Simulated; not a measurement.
# The cost of calculations on C4H7FGeS

C4H7FGeS (SMILES C=[CH][GeH2][S]C=CF) has 14 atoms, and is taken here as neutral and with spin multiplicity 1. A run at the r²SCAN-D4/def2-SVP level (155 basis functions) needed 2.7 s, on 4 threads of an Arm Neoverse V1. Every run below took under ten seconds.

Neighbour distances include: Ge–S 2.23 Å, Ge–C 1.96 Å, C–S 1.74 Å, C–F 1.35 Å. Single points, computed with an electronic-structure code. Hardware for each run: 4 threads of an Arm Neoverse V1.
- r²SCAN-D4 (def2-SVP, 155 functions; no search from other starts): 2.7 s; energy −2730.88190 hartree
- HF (STO-3G, 59 functions): 0.28 s; energy −2696.62083 hartree

No ratio is drawn from the two times, since the runs differ in settings.

The r²SCAN-D4/def2-SVP run was launched with `dft run input.yaml --threads 4 --pin off --max-ram 7830MiB --events-out events.jsonl --progress --plain --runs-dir runs`.

Times are wall-clock times, each measured once on a shared host, where other jobs can slow it. The times of the program are those of a development build of December 2026. Unless noted, its times include a search for a lower state from other starts. Results belong to these settings; their convergence is not shown here.
